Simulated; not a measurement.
# B2SiH3F at 2 levels of theory: results, times and hardware

B2SiH3F has 7 atoms, and is taken here as neutral and with spin multiplicity 1. A run at the r²SCAN-D4/def2-SVP level (75 basis functions) took 4.8 s, on 1 thread of an Intel Xeon at 2.5 GHz (Skylake/Cascade Lake). Every run below took under ten seconds.

Neighbour distances: B–Si 1.82 Å, B–F 1.25 Å, Si–H 1.46 Å, B–H 1.17 to 1.19 Å. No bond of normal length joins BSiH3 and BF, which come within 2.21 Å. Single points, computed with an electronic-structure code. Hardware for each run: 1 thread of an Intel Xeon at 2.5 GHz (Skylake/Cascade Lake).

| Method | Basis | Energy (hartree) | HOMO–LUMO gap (eV) | Wall time | Notes |
| --- | --- | --- | --- | --- | --- |
| r²SCAN-D4 | def2-SVP (75 functions) | −440.34238 | 1.31 | 4.8 s | no search from other starts |
| HF | STO-3G (27 functions) | −433.88533 | – | 0.78 s |  |

No cost ratio is given, since the runs differ in settings. A busy host probably lengthened the run of r²SCAN-D4/def2-SVP.

The r²SCAN-D4/def2-SVP run was launched with `dft run input.yaml --threads 1 --pin off --max-ram 2610MiB --events-out events.jsonl --progress --plain --runs-dir runs`.

Each time is the wall time of a single run on a shared host, where other jobs can slow it. The times of the program are those of a development build of December 2026. Unless noted, its times include a search for a lower state from other starts. Results belong to these settings; their convergence is not shown here.
